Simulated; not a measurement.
# What HF and r²SCAN cost for BNH4OClF

BNH4OClF (SMILES N[OH+][BH-](F)Cl) has 9 atoms, and is taken here as neutral and with spin multiplicity 1. A run at the r²SCAN-D4/def2-SVP level (94 basis functions) took 2.4 s, on 1 thread of an Arm Neoverse V2. Every run below took under ten seconds.

Neighbour distances include: B–Cl 1.81 Å, N–O 1.43 Å, B–F 1.35 Å, B–O 1.75 Å. Single points, computed with an electronic-structure code. Each run used 1 thread of an Arm Neoverse V2.
- r²SCAN-D4 (def2-SVP, 94 functions; no search from other starts): 2.4 s; energy −716.81869 hartree, HOMO–LUMO gap 7.09 eV
- HF (STO-3G, 33 functions): 0.18 s; energy −706.96199 hartree

No cost ratio is given, since the runs differ in settings.

The r²SCAN-D4/def2-SVP run was launched with `dft run input.yaml --threads 1 --pin off --max-ram 2610MiB --events-out events.jsonl --progress --plain --runs-dir runs`.

Each time is the wall time of a single run on a host shared with other jobs, which makes it rough. The program was a development build of December 2026, and later builds may differ in speed. Unless noted, its times include a search for a lower state from other starts. Results belong to these settings; their convergence is not shown here.
